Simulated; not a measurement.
ZnNH2OF at 3 levels of theory: results, times and hardware

ZnNH2OF (SMILES O[NH][Zn][F]) has 6 atoms, and is taken here as neutral and with spin multiplicity 1. A run at the CCSD(T)/def2-TZVP level (153 basis functions) needed 2.4 min, on 1 thread of an Arm Neoverse V1. Every run below took under five minutes.

Neighbour distances include: Zn–F 1.72 Å, Zn–N 1.82 Å, N–O 1.47 Å, O–H 0.97 Å. Single points, computed with an electronic-structure code. Each run used 1 thread of an Arm Neoverse V1.

Method   Basis                       Energy (hartree)  Correlation energy (hartree)  HOMO–LUMO gap (eV)  Dipole (D)  Wall time  Notes
PBE0     def2-TZVPD (186 functions)  −2010.00550       –                             6.22                2.48        9.9 s      also forces
CCSD(T)  def2-TZVP (153 functions)   −2009.11222       −1.33844                      –                   –           2.4 min    8 frozen orbitals

No ratio is drawn from the two times, since the runs differ in settings.

Another geometry was used too. Neighbour distances include: Zn–F 1.74 Å, Zn–N 1.92 Å, N–O 1.40 Å, O–H 0.97 Å. Single point, computed with an electronic-structure code. Settings: def2-SVP (83 functions); no search from other starts. r²SCAN-D4 took 2.7 s on 1 thread of an Arm Neoverse V1. Result: energy −2009.78484 hartree.

The CCSD(T)/def2-TZVP run was launched with:
    dft run input.yaml --threads 1 --pin off --max-ram 2610MiB --events-out events.jsonl --progress --plain --runs-dir runs

Each time is the wall time of a single run on a shared host, where other jobs can slow it. The program was a development build of December 2026, and later builds may differ in speed. Unless noted, its times include a search for a lower state from other starts. Results belong to these settings; their convergence is not shown here.
